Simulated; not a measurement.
# What PBE0 and CCSD(T) cost for CHGeZn

CHGeZn has 4 atoms, and is taken here as neutral and with spin multiplicity 2. A run at the CCSD(T)/def2-SVP level (82 basis functions) finished in 50 s, on 1 thread of an Arm Neoverse V1. Every run below took under five minutes.

Neighbour distances: Zn–Ge 3.00 Å, Ge–C 1.76 Å, Zn–C 2.03 Å, C–H 1.09 Å. Single points, run with an electronic-structure code. Settings: unrestricted. Hardware for each run: 1 thread of an Arm Neoverse V1.
- PBE0 (def2-TZVPD, 151 functions; also forces): 19 s; energy −3894.46818 hartree, dipole 0.32 D
- MP2 (def2-TZVPP, 157 functions; 15 frozen orbitals): 72 s; energy −3892.74135 hartree, correlation energy −1.19347 hartree
- CCSD(T) (def2-SVP, 82 functions; 15 frozen orbitals): 50 s; energy −3891.69641 hartree, correlation energy −0.70368 hartree

No ratio to PBE0/def2-TZVPD is drawn for MP2/def2-TZVPP or CCSD(T)/def2-SVP, since the runs differ in settings. ⟨S²⟩ of the unrestricted determinant reaches 1.07, against 0.75 for a pure spin state.

The CCSD(T)/def2-SVP run was launched with `dft run input.yaml --threads 1 --pin off --max-ram 2610MiB --events-out events.jsonl --progress --plain --runs-dir runs`.

Times are wall-clock times, each measured once on a shared host, where other jobs can slow it. The times of the program are those of a development build of December 2026. Unless noted, its times include a search for a lower state from other starts. Results belong to these settings; their convergence is not shown here.
